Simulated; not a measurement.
# The cost of calculations on In2N2

In2N2 has 4 atoms, and is taken here as neutral and with spin multiplicity 1. A run at the PBE0-D4/def2-TZVPD level (186 basis functions) finished in 1.4 s, on 4 threads of an Intel Xeon 6975P-C (Granite Rapids).

Neighbour distances: In–N 2.39 to 2.40 Å, N–N 1.21 Å. Single points, run with an electronic-structure code. Settings: def2-TZVPD (186 functions); no search from other starts; core potential. Hardware for each run: 4 threads of an Intel Xeon 6975P-C (Granite Rapids).
- PBE-D4 (started from an earlier run): 0.85 s; energy −489.71730 hartree, HOMO–LUMO gap 0.46 eV
- r²SCAN-D4 (started from an earlier run): 1.6 s; energy −489.89391 hartree, HOMO–LUMO gap 0.71 eV
- PBE0-D4: 1.4 s; energy −489.68670 hartree, HOMO–LUMO gap 1.84 eV

No ratio to PBE-D4 is drawn for r²SCAN-D4 or PBE0-D4, because of different settings or a start from an earlier run.

The PBE0-D4 run was launched with `dft run in.yaml --threads 4 --pin off --events-out ev --progress --plain --max-ram 4787MiB`.

Each time is the wall time of a single run on a shared host, where other jobs can slow it. The times of the program are those of a development build of December 2026. Results belong to these settings; their convergence is not shown here.
